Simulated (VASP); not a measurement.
# MnPtF6 at 2 levels of theory: results, times and hardware

The system is a periodic cell of composition MnPtF6. A run at the r²SCAN+U level (8 atoms, 4×5×4 shifted k mesh) took 22 min in VASP, with 1 MPI rank on an Intel Xeon (Emerald Rapids).

Cell: 8 atoms, space group P1, edges of 5.097, 5.127 and 5.635 Å, angles of 117.1°, 89° and 120.8°, 13.50 Å³ per atom. Single points with forces, stress and populations, computed with VASP 6.6.1. Settings: a 4×5×4 shifted k mesh; spin-polarised.
- revPBE+U (plane waves to 520 eV with PAW (F, Mn_pv, Pt); U = 3.37 eV on Mn): 7.8 min with 1 MPI rank on an Intel Xeon; gap 0.09 eV, pressure 23.4 GPa, largest force 13.301 eV/Å, net moment 5.00 μB
- r²SCAN+U (plane waves to 660 eV with PAW (F, Mn_pv, Pt); U = 3.37 eV on Mn): 22 min with 1 MPI rank on an Intel Xeon (Emerald Rapids); gap 0.10 eV, pressure 16.4 GPa, largest force 13.263 eV/Å, net moment 5.00 μB

No cost ratio is given, since the runs differ in hardware and settings. The forces show that the atoms are well away from equilibrium. The time of r²SCAN+U includes a first step with PBE, which took 6.8 min.

Each step of the r²SCAN+U run was launched with `mpirun -np 1 vasp_std > vasp.out`.

Times are wall-clock times, each measured once on a shared host, where other jobs can slow it. Gaps are read on the k mesh, which can miss the band edges. Results belong to these settings; their convergence is not shown here.
